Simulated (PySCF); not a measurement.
# How long does PBE0 take for C13H12Se?

C13H12Se (SMILES Cc1ccc([Se]c2ccccc2)cc1) has 26 atoms, and is taken here as neutral and with spin multiplicity 1. An NMR calculation at the PBE0/pcSseg-1 level (322 basis functions) needed 59 s in PySCF, on 2 threads of an Intel Xeon 6975P-C (Granite Rapids). Every run below took under a minute.

Neighbour distances: C–Se 1.91 Å, C–C 1.39 to 1.50 Å, C–H 1.09 to 1.10 Å. NMR calculations, run with PySCF 2.14.0 (with in-house routines). Settings: pcSseg-1 (322 functions); density fitting. Each one ran with 2 threads of an Intel Xeon 6975P-C (Granite Rapids).

| Method | Mean C shielding (ppm) | Mean H shielding (ppm) | HOMO–LUMO gap (eV) | Wall time | Notes |
| --- | --- | --- | --- | --- | --- |
| PBE0 | 54.8 | 25.15 | 5.23 | 59 s | also field gradients |
| mPW1PW91 | 53.9 | 25.21 | 5.24 | 58 s |  |

No ratio is drawn from the two times, since the runs differ in settings.

Times are wall-clock times, each measured once on a shared host, where other jobs can slow it. Results belong to these settings; their convergence is not shown here.
